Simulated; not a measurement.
C5H8O3Sn at 2 levels of theory: results, times and hardware

C5H8O3Sn (SMILES CC1=CC(C)=[O+][Sn-]([OH])[O]1) has 17 atoms, and is taken here as neutral and with spin multiplicity 3, which need not be its ground state. A run at the ωB97M-V/def2-SVPD level (265 basis functions) finished in 63 s, on 4 threads of an AMD EPYC 7R13 (Zen 3). Every run below took under five minutes.

Neighbour distances include: Sn–O 1.99 to 2.17 Å, C–O 1.27 Å, C–C 1.40 to 1.50 Å, O–H 0.96 Å. Single point, run with an electronic-structure code. Settings: def2-SVPD (265 functions); unrestricted; core potential. ωB97M-V took 63 s on 4 threads of an AMD EPYC 7R13 (Zen 3). Result: energy −634.79103 hartree.

Another geometry was used too. Neighbour distances include: Sn–O 2.09 to 2.28 Å, C–O 1.33 Å, C–C 1.47 to 1.57 Å, O–H 1.01 Å. The geometry need not be a minimum. Single point with forces, computed with an electronic-structure code. Settings: x2c-TZVPPall (420 functions); unrestricted. ωB97X-V took 16 s on one NVIDIA H100 GPU and 4 threads of an AMD EPYC 7R13 (Zen 3). Result: energy −6597.59810 hartree, dipole 3.86 D.

The ωB97M-V/def2-SVPD run was launched with:
    dft run in.yaml --threads 4 --pin off --events-out ev --progress --plain --max-ram 66560MiB --backend cpu

Times are wall-clock times, each measured once on a shared host, where other jobs can slow it. Other jobs may have used the GPU too. The program was a development build of December 2026, and later builds may differ in speed. Unless noted, its times include a search for a lower state from other starts. Results belong to these settings; their convergence is not shown here.
